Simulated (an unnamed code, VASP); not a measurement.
# Na2Fe2S3: results and run times by method

The system is a crystal of composition Na2Fe2S3. A run at the r²SCAN level (7 atoms, 10×10×10 k mesh) finished in 1.7 h in VASP, with 1 MPI rank on an Intel Xeon (Emerald Rapids).

Starting cell: 7 atoms, space group I4/mmm, edges of 6.204 Å, angles of 123.2°, 123.2° and 84.5°, 22.83 Å³ per atom. Relaxation of cell and atoms, computed with the unnamed code. Further output: populations. Settings: plane waves to 420 eV with PAW; a 3×3×3 k mesh; spin-polarised; PBE. Result: relaxed volume 21.86 Å³/atom, no gap, net moment 6.17 μB.

Another cell: 7 atoms, space group I4/mmm, edges of 6.707 Å, angles of 136.1°, 136.1° and 63.9°, 20.47 Å³ per atom. Single point with forces, stress and populations, computed with VASP 6.6.1. Settings: plane waves to 660 eV with PAW (Fe, Na_pv, S); a 10×10×10 k mesh; spin-polarised. r²SCAN took 1.7 h with 1 MPI rank on an Intel Xeon (Emerald Rapids). Result: no gap, pressure 0.1 GPa, largest force 0.220 eV/Å, net moment 8.00 μB.

The time of r²SCAN includes a first step with PBE, which took 30 min.

Each step of the r²SCAN run was launched with `mpirun -np 1 vasp_std > vasp.out`.

Each time is the wall time of a single run on a shared host, where other jobs can slow it. The unnamed code was a development build of December 2026. The 3×3×3 mesh is coarse, and a denser one would cost more. Results belong to these settings; their convergence is not shown here.
